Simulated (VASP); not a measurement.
# What LDA and r²SCAN cost for Mo16N

The system is a supercell of composition Mo16N. A run at the r²SCAN level (17 atoms, 3×3×3 k mesh) needed 27 min in VASP, with 1 MPI rank on an AMD EPYC (Zen 5).

Cell: 17 atoms, edges of 6.323 Å, angles of 90°, 14.87 Å³ per atom. Single points with forces, stress and fields on a grid, computed with VASP 6.6.1. Settings: a 3×3×3 k mesh; no spin polarisation.

| Method | Basis | Gap (eV) | Pressure (GPa) | Largest force (eV/Å) | Wall time | Hardware |
| --- | --- | --- | --- | --- | --- | --- |
| LDA | PAW (Mo_sv, N), 520 eV | none | −3.0 | 0.056 | 9.2 min | 1 MPI rank, Intel Xeon |
| PBEsol | PAW (Mo_sv, N), 520 eV | none | 1.3 | 0.048 | 9.4 min | 1 MPI rank, Intel Xeon |
| r²SCAN | PAW (Mo_sv, N), 580 eV | none | 7.6 | 0.082 | 27 min | 1 MPI rank, AMD EPYC (Zen 5) |

No ratio to LDA is drawn for r²SCAN, since the runs differ in hardware and settings. The time of r²SCAN includes a first step with PBE, which took 8.4 min.

Each step of the r²SCAN run was launched with `mpirun -np 1 vasp_std > vasp.out`.

Each time is the wall time of a single run on a shared host, where other jobs can slow it. The results hold for the settings shown, and need not be converged.
